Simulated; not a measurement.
Timings for C3H10BNSi2: r²SCAN, CCSD(T) and more

C3H10BNSi2 (SMILES CB1C=C[SiH2]N1[SiH3]) has 17 atoms, and is taken here as neutral and with spin multiplicity 1. A run at the CCSD(T)/def2-SVP level (156 basis functions) needed 38 s, on 4 threads of an Arm Neoverse V1. Every run below took under a minute.

Neighbour distances include: Si–N 1.77 to 1.78 Å, Si–C 1.87 Å, C–C 1.36 Å, B–N 1.44 Å. Single points, run with an electronic-structure code. Each one ran with 4 threads of an Arm Neoverse V1.

Method   Basis                       Energy (hartree)  Correlation energy (hartree)  Wall time  Notes
MP2      def2-TZVPP (379 functions)  −777.64829        −1.03678                      15 s       15 frozen orbitals
CCSD(T)  def2-SVP (156 functions)    −777.14181        −0.95560                      38 s       15 frozen orbitals

No ratio is drawn from the two times, since the runs differ in settings.

Another geometry was used too. Neighbour distances include: Si–N 1.74 to 1.76 Å, Si–C 1.88 Å, C–C 1.34 Å, B–N 1.42 Å. Single point, computed with an electronic-structure code. Settings: def2-SVP (156 functions); no search from other starts. r²SCAN-D4 took 2.3 s on 4 threads of an Arm Neoverse V1. Result: energy −778.49378 hartree.

The CCSD(T)/def2-SVP run was launched with:
    dft run input.yaml --threads 4 --pin off --max-ram 7830MiB --events-out events.jsonl --progress --plain --runs-dir runs

Each time is the wall time of a single run on a shared host, where other jobs can slow it. The times of the program are those of a development build of December 2026. Unless noted, its times include a search for a lower state from other starts. Results belong to these settings; their convergence is not shown here.
